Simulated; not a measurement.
# Timings for CH7BClNSi: PBE, CCSD(T) and more

CH7BClNSi (SMILES [SiH3]NCBCl) has 12 atoms, and is taken here as neutral and with spin multiplicity 1. A run at the CCSD(T)/def2-TZVPP level (275 basis functions) needed 98 s, on 4 threads of an Intel Xeon Platinum 8488C (Sapphire Rapids). Every run below took under five minutes.

Neighbour distances include: B–Cl 1.75 Å, Si–N 1.72 Å, C–N 1.45 Å, B–C 1.56 Å. Single points, computed with an electronic-structure code. Hardware for each run: 4 threads of an Intel Xeon Platinum 8488C (Sapphire Rapids).

| Method | Basis | Energy (hartree) | Correlation energy (hartree) | HOMO–LUMO gap (eV) | Dipole (D) | Wall time | Notes |
| --- | --- | --- | --- | --- | --- | --- | --- |
| PBE-D4 | def2-TZVPP (275 functions) | −871.21381 | – | 3.30 | 1.70 | 2.0 s | also forces |
| r²SCAN-D4 | def2-TZVPP (275 functions) | −871.58819 | – | 3.91 | 1.75 | 3.2 s | also forces |
| B3LYP-D4 | def2-TZVPP (275 functions) | −871.78248 | – | 5.23 | 1.69 | 3.8 s | also forces |
| PBE0-D4 | def2-TZVPP (275 functions) | −871.30066 | – | 5.66 | – | 2.5 s |  |
| ωB97X-V | def2-TZVPP (275 functions) | −871.57379 | – | 10.31 | – | 6.0 s |  |
| B2PLYP | def2-TZVPP (275 functions) | −871.35804 | – | – | – | 4.2 s | 13 frozen orbitals |
| MP2 | def2-QZVPP (521 functions) | −870.51232 | −0.85932 | – | – | 19 s | 13 frozen orbitals |
| CCSD(T) | def2-TZVPP (275 functions) | −870.51883 | −0.89355 | – | – | 98 s | 13 frozen orbitals |

At the same numerical settings on the same kind of machine, r²SCAN-D4/def2-TZVPP took about 1.6 times as long as PBE-D4/def2-TZVPP, and B3LYP-D4/def2-TZVPP about 1.9 times. No ratio to PBE-D4/def2-TZVPP is drawn for the other higher levels, since the runs differ in settings.

The CCSD(T)/def2-TZVPP run was launched with `dft run in.yaml --threads 4 --pin off --events-out ev --progress --plain --max-ram 10444MiB`.

Each time is the wall time of a single run on a host shared with other jobs, which makes it rough. The program was a development build of December 2026, and later builds may differ in speed. Unless noted, its times include a search for a lower state from other starts. The results hold for the settings shown, and need not be converged.
